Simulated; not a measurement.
# H6O3: results and run times by method

H6O3 (SMILES O.O.O) has 9 atoms, and is taken here as neutral and with spin multiplicity 1. A geometry optimisation at the B3LYP-D4/def2-TZVPP level (177 basis functions) needed 11 s, on 4 threads of an Arm Neoverse V2.

Neighbour distances at the start: O–H 0.98 to 1.00 Å. No bond of normal length joins H2O, H2O and H2O, which come within 1.75 Å. Geometry optimisations, run with an electronic-structure code.

| Method | Basis | Energy (hartree) | Dipole (D) | Wall time | Hardware |
| --- | --- | --- | --- | --- | --- |
| PBE-D4 | def2-SVP (72 functions) | −228.87039 | 1.38 | 2.6 s | 2 threads, Intel Xeon 6975P-C (Granite Rapids) |
| r²SCAN-D4 | def2-TZVPP (177 functions) | −229.30017 | 1.21 | 11 s | 4 threads, Arm Neoverse V2 |
| HF | 6-31G* (57 functions) | −228.06000 | 1.27 | 1.8 s | 2 threads, Intel Xeon 6975P-C (Granite Rapids) |
| B3LYP-D4 | def2-TZVPP (177 functions) | −229.43031 | 1.18 | 11 s | 4 threads, Arm Neoverse V2 |
| PBE0-D4 | def2-TZVPP (177 functions) | −229.17276 | 1.21 | 11 s | 4 threads, Arm Neoverse V1 |

No ratio to PBE-D4/def2-SVP is drawn for r²SCAN-D4/def2-TZVPP, B3LYP-D4/def2-TZVPP or PBE0-D4/def2-TZVPP, since the runs differ in hardware and settings.

The B3LYP-D4/def2-TZVPP run was launched with `dft run input.yaml --threads 4 --pin off --max-ram 10240MiB --backend cpu --events-out ev --progress --plain --runs-dir out`.

Each time is the wall time of a single run on a host shared with other jobs, which makes it rough. The times of the program are those of a development build of December 2026. Unless noted, its times include a search for a lower state from other starts. The results hold for the settings shown, and need not be converged.
